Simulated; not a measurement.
# What ωB97X and PBE0-DH cost for C6H14O2Sn

C6H14O2Sn has 23 atoms, and is taken here with a charge of +1 and with spin multiplicity 2. A run at the PBE0-DH/def2-SVPD level (310 basis functions) finished in 13 s, on one NVIDIA H100 GPU and 4 threads of an AMD EPYC 7R13 (Zen 3). Every run below took under five minutes.

Neighbour distances: Sn–O 1.96 to 1.99 Å, C–O 1.41 to 1.42 Å, C–C 1.52 Å, C–H 1.09 to 1.11 Å. Single points, run with an electronic-structure code. Settings: unrestricted; core potential.
- ωB97X (def2-SVP, 208 functions): 2.9 min on 4 threads of an AMD EPYC 7R13 (Zen 3); energy −601.18130 hartree
- PBE0-DH (def2-SVPD, 310 functions; 12 frozen orbitals): 13 s on one NVIDIA H100 GPU and 4 threads of an AMD EPYC 7R13 (Zen 3); energy −600.70512 hartree

No ratio is drawn from the two times, since the runs differ in hardware and settings.

The PBE0-DH/def2-SVPD run was launched with `dft run in.yaml --threads 4 --pin off --events-out ev --progress --plain --max-ram 46080MiB --backend cuda --devices 0, --max-vram 37GiB`.

Each time is the wall time of a single run on a shared host, where other jobs can slow it. Other jobs may have used the GPU too. The times of the program are those of a development build of December 2026. Unless noted, its times include a search for a lower state from other starts. Results belong to these settings; their convergence is not shown here.
